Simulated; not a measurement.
How long does r²SCAN take for CH2FLiS2?

CH2FLiS2 has 7 atoms, and is taken here as neutral and with spin multiplicity 1. A run at the r²SCAN-D4/def2-SVP level (83 basis functions) finished in 1.4 s, on 2 threads of an Arm Neoverse V1.

Neighbour distances: C–S 1.62 to 1.73 Å, Li–F 1.54 Å, S–H 1.33 Å, C–H 1.09 Å. No bond of normal length joins CH2S2 and LiF, which come within 1.93 Å. Single points, computed with an electronic-structure code. Each one ran with 2 threads of an Arm Neoverse V1.

Method     Basis                    Energy (hartree)  Wall time  Notes
r²SCAN-D4  def2-SVP (83 functions)  −942.61590        1.4 s      no search from other starts
HF         STO-3G (35 functions)    −930.23310        0.22 s

No cost ratio is given, since the runs differ in settings.

The r²SCAN-D4/def2-SVP run was launched with:
    dft run input.yaml --threads 2 --pin off --max-ram 4350MiB --events-out events.jsonl --progress --plain --runs-dir runs

Each time is the wall time of a single run on a shared host, where other jobs can slow it. The program was a development build of December 2026, and later builds may differ in speed. Unless noted, its times include a search for a lower state from other starts. Results belong to these settings; their convergence is not shown here.
